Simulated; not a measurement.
# What PBE and HSE06 cost for AlPO4

The system is a crystal of composition AlPO4. A run at the HSE06 level (18 atoms, 6×6×2 k mesh) finished in 90 s, on one NVIDIA H100 GPU and 4 threads of an AMD EPYC 7R13 (Zen 3).

Cell: 18 atoms, space group P3_121, edges of 4.948, 4.948 and 10.967 Å, angles of 90°, 90° and 120°, 12.92 Å³ per atom. Single points with forces, stress and bands on a path, computed with an electronic-structure code. Settings: a 6×6×2 k mesh; no spin polarisation. Each run used one NVIDIA H100 GPU and 4 threads of an AMD EPYC 7R13 (Zen 3).

| Method | Basis | Gap (eV) | Pressure (GPa) | Largest force (eV/Å) | Wall time |
| --- | --- | --- | --- | --- | --- |
| PBE | PAW, 420 eV | 5.88 | 5.4 | 0.439 | 10 s |
| r²SCAN | PAW, 500 eV | 6.53 | 0.0 | 0.002 | 8.9 s |
| HSE06 | PAW, 420 eV | 7.72 | −0.1 | 0.160 | 90 s |
| PBE0 | PAW, 420 eV | 8.48 | −0.2 | 0.163 | 91 s |

No ratio to PBE is drawn for r²SCAN, HSE06 or PBE0, since the runs differ in settings. From PBE to HSE06 the gap goes from 5.88 to 7.72 eV.

Starting cell: 18 atoms, space group P3_121, edges of 5.054, 5.054 and 11.163 Å, angles of 90°, 90° and 120°, 13.72 Å³ per atom. Relaxation of cell and atoms, computed with an electronic-structure code. Settings: plane waves to 500 eV with PAW; a 6×6×2 k mesh; no spin polarisation. r²SCAN took 30 s on one NVIDIA H100 GPU and 4 threads of an AMD EPYC 7R13 (Zen 3). Result: relaxed volume 12.92 Å³/atom, gap 6.53 eV.

Times are wall-clock times, each measured once on a host shared with other jobs, which makes it rough. Other jobs may have used the GPU too. The program was a development build of December 2026, and later builds may differ in speed. Gaps are read on the k mesh, which can miss the band edges. Results belong to these settings; their convergence is not shown here.
